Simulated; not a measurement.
# Li19: results and run times by method

Li19 has 19 atoms, and is taken here with a charge of −1 and with spin multiplicity 3, which need not be its ground state. A run at the MP2/def2-TZVPD level (323 basis functions) finished in 73 s, on 4 threads of an Intel Xeon 6975P-C (Granite Rapids), building on an earlier run. Every run below took under five minutes.

Neighbour distances: Li–Li 2.71 to 3.19 Å. Single points, computed with an electronic-structure code. Settings: unrestricted; no search from other starts. Each one ran with 4 threads of an Intel Xeon 6975P-C (Granite Rapids).

| Method | Basis | Energy (hartree) | Correlation energy (hartree) | Wall time | Notes |
| --- | --- | --- | --- | --- | --- |
| PBE | def2-TZVPD (323 functions) | −142.59363 | – | 11 s | started from an earlier run |
| r²SCAN | def2-TZVPD (323 functions) | −142.90764 | – | 79 s | started from an earlier run |
| HF | STO-3G (95 functions) | −139.41502 | – | 1.6 s |  |
| B3LYP | def2-TZVPD (323 functions) | −143.06450 | – | 39 s | started from an earlier run |
| PBE0 | def2-TZVPD (323 functions) | −142.66018 | – | 42 s | started from an earlier run |
| ωB97X-V | def2-TZVPD (323 functions) | −142.84539 | – | 2.5 min | started from an earlier run |
| MP2 | def2-TZVPD (323 functions) | −142.39874 | −0.84679 | 73 s | no frozen orbitals; started from an earlier run |

No ratio to PBE/def2-TZVPD is drawn for the higher levels, because of a start from an earlier run. ⟨S²⟩ of the unrestricted determinant reaches 5.04, against 2.00 for a pure spin state.

The MP2/def2-TZVPD run was launched with `dft run in.yaml --threads 4 --pin off --events-out ev --progress --plain --max-ram 8704MiB`.

Times are wall-clock times, each measured once on a shared host, where other jobs can slow it. The program was a development build of December 2026, and later builds may differ in speed. Results belong to these settings; their convergence is not shown here.
